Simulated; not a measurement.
# Timings for InGa7N8: PBEsol and HSE06

The system is a periodic cell of composition InGa7N8. A run at the HSE06 level (64 atoms, 1×1×1 k mesh) took 4.0 min, on 7 threads of an Arm Neoverse V2. Every run below took under five minutes.

Cell: 64 atoms, space group P1, edges of 9.118 Å, angles of 90°, 11.84 Å³ per atom. Single point with forces, populations and analysis of states, computed with an electronic-structure code. Settings: plane waves to 420 eV with PAW; a 1×1×1 k mesh; no spin polarisation. HSE06 took 4.0 min on 7 threads of an Arm Neoverse V2. Result: gap 2.56 eV, largest force 0.131 eV/Å.

Starting cell: 64 atoms, space group P1, edges of 9.114 Å, angles of 90°, 11.83 Å³ per atom. Relaxation of the atoms and part of the cell, computed with an electronic-structure code. Further output: populations. Settings: plane waves to 420 eV with PAW; a 1×1×1 shifted k mesh; no spin polarisation. PBEsol took 29 s on 7 threads of an Arm Neoverse V2. Result: relaxed volume 11.84 Å³/atom, gap 3.48 eV.

Each time is the wall time of a single run on a shared host, where other jobs can slow it. The times of the program are those of a development build of December 2026. Gaps are read on the k mesh, which can miss the band edges. The results hold for the settings shown, and need not be converged.
